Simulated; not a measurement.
How long does r²SCAN take for GeSi2NH3?

GeSi2NH3 has 7 atoms, and is taken here as neutral and with spin multiplicity 1. A run at the r²SCAN-D4/def2-SVP level (97 basis functions) finished in 6.6 s, on 1 thread of an Arm Neoverse N1. Every run below took under ten seconds.

Neighbour distances include: Ge–Si 2.34 Å, Ge–N 2.16 Å, Si–N 1.61 to 1.79 Å, Ge–H 1.65 Å. Single points, computed with an electronic-structure code. Each run used 1 thread of an Arm Neoverse N1.

Method     Basis                    Energy (hartree)  HOMO–LUMO gap (eV)  Wall time  Notes
r²SCAN-D4  def2-SVP (97 functions)  −2711.92965       2.17                6.6 s      no search from other starts
HF         STO-3G (44 functions)    −2678.36533       –                   0.66 s

No ratio is drawn from the two times, since the runs differ in settings.

The r²SCAN-D4/def2-SVP run was launched with:
    dft run input.yaml --threads 1 --pin off --max-ram 2610MiB --events-out events.jsonl --progress --plain --runs-dir runs

Times are wall-clock times, each measured once on a host shared with other jobs, which makes it rough. The times of the program are those of a development build of December 2026. Unless noted, its times include a search for a lower state from other starts. The results hold for the settings shown, and need not be converged.
